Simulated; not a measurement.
# Timings for C7H7N2: r²SCAN, CCSD(T) and more

C7H7N2 (SMILES C1=Nc2cccc[n+]2C1) has 16 atoms, and is taken here with a charge of +1 and with spin multiplicity 1. A run at the CCSD(T)/def2-SVP level (161 basis functions) finished in 63 s, on 4 threads of an Arm Neoverse V1.

Neighbour distances: C–N 1.29 to 1.47 Å, C–C 1.38 to 1.51 Å, C–H 1.09 to 1.10 Å. Single points, run with an electronic-structure code. Each one ran with 4 threads of an Arm Neoverse V1.

| Method | Basis | Energy (hartree) | Correlation energy (hartree) | Wall time | Notes |
| --- | --- | --- | --- | --- | --- |
| MP2 | def2-TZVPP (377 functions) | −379.43127 | −1.46787 | 15 s | 9 frozen orbitals |
| CCSD(T) | def2-SVP (161 functions) | −378.86011 | −1.31518 | 63 s | 9 frozen orbitals |

No cost ratio is given, since the runs differ in settings.

Another geometry was used too. Neighbour distances: C–N 1.28 to 1.44 Å, C–C 1.38 to 1.50 Å, C–H 1.08 to 1.09 Å. Single point, run with an electronic-structure code. Settings: def2-SVP (161 functions); no search from other starts. r²SCAN-D4 took 2.2 s on 4 threads of an Arm Neoverse V1. Result: energy −379.71711 hartree.

The CCSD(T)/def2-SVP run was launched with `dft run input.yaml --threads 4 --pin off --max-ram 7830MiB --events-out events.jsonl --progress --plain --runs-dir runs`.

Times are wall-clock times, each measured once on a host shared with other jobs, which makes it rough. The program was a development build of December 2026, and later builds may differ in speed. Unless noted, its times include a search for a lower state from other starts. The results hold for the settings shown, and need not be converged.
